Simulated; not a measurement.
# The cost of calculations on Ga36N36HCl

The system is a slab of composition Ga36N36HCl. A run at the HSE06-D3(BJ) level (74 atoms, 1×1×1 k mesh) took 4.1 min, on 8 threads of an Intel Xeon Platinum 8259CL (Cascade Lake). Every run below took under five minutes.

Cell: 74 atoms, edges of 9.567, 10.370 and 21.944 Å, angles of 90°. Single points, computed with an electronic-structure code. Settings: a 1×1×1 k mesh; no spin polarisation.
- PBE (plane waves to 420 eV with PAW; also forces): 19 s on 8 threads of an Intel Xeon Platinum 8259CL (Cascade Lake); gap 0.72 eV, largest force 2.425 eV/Å
- revPBE-D3(BJ) (plane waves to 420 eV with PAW; also forces): 13 s on 8 threads of an Intel Xeon Platinum 8259CL (Cascade Lake); gap 0.75 eV, largest force 2.451 eV/Å
- r²SCAN (plane waves to 500 eV with PAW; also forces): 58 s on 8 threads of an Intel Xeon Platinum 8259CL (Cascade Lake); gap 1.00 eV, largest force 2.847 eV/Å
- HSE06-D3(BJ) (plane waves to 420 eV with PAW): 4.1 min on 8 threads of an Intel Xeon Platinum 8259CL (Cascade Lake); gap 1.79 eV
- HSE06-D3(BJ) (plane waves to 420 eV with PAW): 16 s on one NVIDIA H100 GPU and 4 threads of an AMD EPYC 7R13 (Zen 3); gap 1.79 eV

No ratio to PBE is drawn for r²SCAN, HSE06-D3(BJ) (CPU) or HSE06-D3(BJ) (GPU), since the runs differ in hardware or settings. The gap is 1.07 eV wider with HSE06-D3(BJ) (CPU) than with PBE. The forces show that the atoms are well away from equilibrium.

The HSE06-D3(BJ) (CPU) run was launched with `dft run input.yaml --threads 8 --pin off --max-ram 15360MiB --backend cpu --events-out ev --progress --plain --runs-dir out`.

Each time is the wall time of a single run on a shared host, where other jobs can slow it. Other jobs may have used the GPU too. The times of the program are those of a development build of December 2026. Gaps lie between the cell's highest filled and lowest empty level on the k mesh. Results belong to these settings; their convergence is not shown here.
